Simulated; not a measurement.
# How long does PBE-QIDH take for C13H22N2?

C13H22N2 has 37 atoms, and is taken here with a charge of −1 and with spin multiplicity 2. A run at the PBE-QIDH/6-31++G** level (402 basis functions) took 22 s, on one NVIDIA H100 GPU and 2 threads of an AMD EPYC 7R13 (Zen 3). Every run below took under a minute.

Neighbour distances: C–N 1.17 to 1.42 Å, C–C 1.46 to 1.54 Å, C–H 1.11 Å. Single points, run with an electronic-structure code. Settings: unrestricted; no search from other starts; density fitting. Each run used one NVIDIA H100 GPU and 2 threads of an AMD EPYC 7R13 (Zen 3).

| Method | Basis | Energy (hartree) | Wall time | Notes |
| --- | --- | --- | --- | --- |
| PBE-D4 | def2-TZVP (597 functions) | −617.46868 | 15 s | started from an earlier run |
| PBE0-D4 | def2-TZVP (597 functions) | −617.52384 | 13 s |  |
| PBE-QIDH | 6-31++G** (402 functions) | −617.13024 | 22 s | 15 frozen orbitals; also forces |

No ratio to PBE-D4/def2-TZVP is drawn for PBE0-D4/def2-TZVP or PBE-QIDH/6-31++G**, since the runs differ in settings. The highest filled level lies above zero in at least one run, where the extra charge is then held only by the finite basis.

The PBE-QIDH/6-31++G** run was launched with `dft run in.yaml --threads 2 --pin off --events-out ev --progress --plain --max-ram 32768MiB --backend cuda --devices 0, --max-vram 18GiB`.

Times are wall-clock times, each measured once on a host shared with other jobs, which makes it rough. Other jobs may have used the GPU too. The times of the program are those of a development build of December 2026. The results hold for the settings shown, and need not be converged.
